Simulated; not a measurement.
Timings for C2HOS: PBE, CCSD(T) and more

C2HOS has 5 atoms, and is taken here as neutral and with spin multiplicity 2. A run at the CCSD(T)/def2-TZVPP level (149 basis functions) took 58 s, on 2 threads of an Intel Xeon Platinum 8259CL (Cascade Lake). Every run below took under a minute.

Neighbour distances: C–S 1.69 Å, C–O 1.15 Å, C–C 1.34 Å, C–H 1.09 Å. Single points, run with an electronic-structure code. Settings: def2-TZVPP (149 functions); unrestricted. Each run used 2 threads of an Intel Xeon Platinum 8259CL (Cascade Lake).

Method     Energy (hartree)  Correlation energy (hartree)  Wall time  Notes
PBE-D4     −549.91550        –                             3.2 s
r²SCAN-D4  −550.14351        –                             5.5 s
B3LYP-D4   −550.27235        –                             3.4 s
PBE0-D4    −549.93914        –                             4.1 s
ωB97M-V    −550.17856        –                             10 s
CCSD(T)    −549.47046        −0.73082                      58 s       8 frozen orbitals

No ratio to PBE-D4 is drawn for the higher levels, because of different settings or searches for a lower state.

The CCSD(T) run was launched with:
    dft run in.yaml --threads 2 --pin off --events-out ev --progress --plain --max-ram 4352MiB

Each time is the wall time of a single run on a host shared with other jobs, which makes it rough. The times of the program are those of a development build of December 2026. Unless noted, its times include a search for a lower state from other starts. The results hold for the settings shown, and need not be converged.
